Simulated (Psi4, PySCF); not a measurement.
# B2H4Cl at 6 levels of theory: results, times and hardware

B2H4Cl (SMILES [BH3-]BCl) has 7 atoms, and is taken here with a charge of −1 and with spin multiplicity 1. A run at the CCSD(T)/6-311+G** level (98 basis functions) finished in 47 s in Psi4, on 1 thread of an Intel Xeon Platinum 8488C (Sapphire Rapids).

Neighbour distances: B–Cl 1.77 Å, B–B 1.66 Å, B–H 1.20 to 1.24 Å. Single points, computed with Psi4 1.11.

| Method | Basis | Energy (hartree) | Correlation energy (hartree) | HOMO–LUMO gap (eV) | Wall time | Hardware | Notes |
| --- | --- | --- | --- | --- | --- | --- | --- |
| PBE | 6-311+G** (98 functions) | −512.09169 | – | 3.65 | 30 s | 1 thread, Intel Xeon Platinum 8488C (Sapphire Rapids) | also forces |
| HF | cc-pVDZ (66 functions) | −511.21412 | – | 12.61 | 7.8 s | 1 thread, AMD EPYC 7R43 (Zen 3) | also forces |
| B97-1 | aug-cc-pV(D+d)Z (114 functions) | −512.30440 | – | – | 11 s | 1 thread, AMD EPYC 7R43 (Zen 3) | unrestricted; density fitting |
| PBE0 | def2-SVP (66 functions) | −511.93032 | – | 5.93 | 11 s | 1 thread, Intel Xeon Platinum 8488C (Sapphire Rapids) |  |
| CCSD(T) | 6-311+G** (98 functions) | −511.64592 | −0.41304 | – | 47 s | 1 thread, Intel Xeon Platinum 8488C (Sapphire Rapids) | 7 frozen orbitals |

No ratio to PBE/6-311+G** is drawn for B97-1/aug-cc-pV(D+d)Z, PBE0/def2-SVP or CCSD(T)/6-311+G**, since the runs differ in hardware or settings.

The geometry is the same as above. Single point, run with PySCF 2.14.0. Settings: cc-pVDZ (66 functions), G₀W₀@SVWN5. Result: HOMO–LUMO gap 9.49 eV.

The GW gap is that between quasiparticle levels.

The CCSD(T)/6-311+G** run was launched with `psi4 b2clh4.inp b2clh4.out -n 1`.

Times are wall-clock times, each measured once on a host shared with other jobs, which makes it rough. The results hold for the settings shown, and need not be converged.
